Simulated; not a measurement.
# What r²SCAN and PBE0 cost for C4H4F4

C4H4F4 (SMILES CC(F)=CC(F)(F)F) has 12 atoms, and is taken here as neutral and with spin multiplicity 3, which need not be its ground state. A run at the PBE0-D4/6-31G level (80 basis functions) finished in 1.5 s, on 4 threads of an Arm Neoverse V2. Every run below took under ten seconds.

Neighbour distances: C–F 1.34 to 1.35 Å, C–C 1.33 to 1.49 Å, C–H 1.08 to 1.09 Å. Single point, run with an electronic-structure code. Settings: def2-SVP (132 functions); unrestricted; no search from other starts. r²SCAN-D4 took 3.6 s on 4 threads of an Arm Neoverse V1. Result: energy −553.36738 hartree.

Another geometry was used too. Neighbour distances: C–F 1.23 to 1.24 Å, C–C 1.22 to 1.37 Å, C–H 0.99 to 1.01 Å. The geometry need not be a minimum. Single point with forces, run with an electronic-structure code. Settings: 6-31G (80 functions); restricted open-shell. PBE0-D4 took 1.5 s on 4 threads of an Arm Neoverse V2. Result: energy −553.12715 hartree, dipole 1.13 D.

The PBE0-D4/6-31G run was launched with `dft run in.yaml --threads 4 --pin off --events-out ev --progress --plain --max-ram 11315MiB`.

Each time is the wall time of a single run on a host shared with other jobs, which makes it rough. The times of the program are those of a development build of December 2026. Unless noted, its times include a search for a lower state from other starts. The results hold for the settings shown, and need not be converged.
